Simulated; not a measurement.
Timings for AlSiH4OF: LDA, CCSD(T) and more

AlSiH4OF (SMILES [F][AlH][O][SiH3]) has 8 atoms, and is taken here as neutral and with spin multiplicity 1. A run at the CCSD(T)/def2-QZVPP level (374 basis functions) took 15 s, on one NVIDIA H100 GPU and 2 threads of an AMD EPYC 7R13 (Zen 3). Every run below took under a minute.

Neighbour distances include: Al–F 1.64 Å, Si–O 1.63 Å, Al–O 1.67 Å, Si–H 1.49 Å. Single points, computed with an electronic-structure code.

Method      Basis                       Energy (hartree)  Correlation energy (hartree)  HOMO–LUMO gap (eV)  Dipole (D)  Wall time  Hardware                                            Notes
LDA         def2-TZVPP (202 functions)  −706.23832        –                             5.91                –           1.7 s      2 threads, AMD EPYC 7R13 (Zen 3)
BLYP-D4     def2-TZVPP (202 functions)  −709.65136        –                             6.05                –           2.6 s      2 threads, AMD EPYC 7R13 (Zen 3)
B97M-V      def2-TZVPP (202 functions)  −709.47211        –                             6.61                –           8.0 s      2 threads, AMD EPYC 7R13 (Zen 3)
r²SCAN-D4   def2-TZVPP (202 functions)  −709.53018        –                             6.83                1.02        4.9 s      2 threads, AMD EPYC 7R13 (Zen 3)                    also forces
HSE06-D4    def2-TZVPP (202 functions)  −709.22347        –                             7.51                –           3.8 s      2 threads, AMD EPYC 7R13 (Zen 3)
PBE0-D4     def2-TZVPP (202 functions)  −709.24425        –                             8.28                –           3.8 s      2 threads, AMD EPYC 7R13 (Zen 3)
r²SCANh-D4  def2-TZVPP (202 functions)  −709.51708        –                             7.61                –           6.5 s      2 threads, AMD EPYC 7R13 (Zen 3)
B2PLYP      def2-TZVPP (202 functions)  −709.32925        –                             –                   –           5.5 s      2 threads, AMD EPYC 7R13 (Zen 3)                    12 frozen orbitals
RPA@PBE     def2-TZVPP (202 functions)  −708.83508        −1.12341                      –                   –           4.4 s      2 threads, AMD EPYC 7R13 (Zen 3)                    12 frozen orbitals
CCSD(T)     cc-pV(D+d)Z (94 functions)  −708.24856        −0.57707                      –                   –           4.0 s      2 threads, AMD EPYC 7R13 (Zen 3)                    12 frozen orbitals
CCSD(T)     def2-QZVPP (374 functions)  −708.58776        −0.79331                      –                   –           15 s       1 × NVIDIA H100 + 2 threads, AMD EPYC 7R13 (Zen 3)  12 frozen orbitals

No ratio to LDA/def2-TZVPP is drawn for the higher levels, because of different hardware or settings or possibly different loads on the hosts.

The CCSD(T)/def2-QZVPP run was launched with:
    dft run in.yaml --threads 2 --pin off --events-out ev --progress --plain --max-ram 22528MiB --backend cuda --devices 0, --max-vram 18GiB

Times are wall-clock times, each measured once on a host shared with other jobs, which makes it rough. Other jobs may have used the GPU too. The program was a development build of December 2026, and later builds may differ in speed. Unless noted, its times include a search for a lower state from other starts. Results belong to these settings; their convergence is not shown here.
